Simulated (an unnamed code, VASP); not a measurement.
How long does HSE06 take for KCaF3?

The system is a crystal of composition KCaF3. A run at the HSE06 level (5 atoms, 4×4×4 k mesh) needed 18 s in the unnamed code, on 4 threads of an Arm Neoverse V2.

Cell: 5 atoms, space group Pm-3m, edges of 4.416 Å, angles of 90°, 17.22 Å³ per atom. Single points with forces, stress and bands on a path, run with the unnamed code. Settings: no spin polarisation. Each run used 4 threads of an Arm Neoverse V2.

Method  Basis        k mesh  Gap (eV)  Pressure (GPa)  Wall time  Notes
PBE     PAW, 420 eV  6×6×6   6.35      2.1             1.4 s      also fields on a grid
r²SCAN  PAW, 500 eV  6×6×6   7.14      0.0             2.3 s
HSE06   PAW, 420 eV  4×4×4   8.38      1.0             18 s
PBE0    PAW, 420 eV  4×4×4   9.15      0.9             18 s

No ratio to PBE is drawn for r²SCAN, HSE06 or PBE0, since the runs differ in settings.

Starting cell: 5 atoms, space group Pm-3m, edges of 4.482 Å, angles of 90°, 18.00 Å³ per atom. Relaxations of cell and atoms, run with VASP 6.6.1. Settings: plane waves to 600 eV with PAW (Ca_sv, F, K_sv); a 4×4×4 k mesh; no spin polarisation. Hardware for each run: 1 MPI rank on an Intel Xeon Platinum 8259CL (Cascade Lake).

Method  Relaxed volume (Å³/atom)  Gap (eV)
LDA     16.20                     6.28
r²SCAN  17.32                     7.11

The cell relaxes to 17.32 Å³ per atom with r²SCAN, against 16.20 with LDA.

The HSE06 run was launched with:
    dft run input.yaml --threads 4 --pin off --max-ram 5529MiB --backend cpu --events-out ev --progress --plain --runs-dir out

Times are wall-clock times, each measured once on a host shared with other jobs, which makes it rough. The unnamed code was a development build of December 2026, and later builds may differ in speed. Gaps are read on the k mesh, which can miss the band edges. Results belong to these settings; their convergence is not shown here.
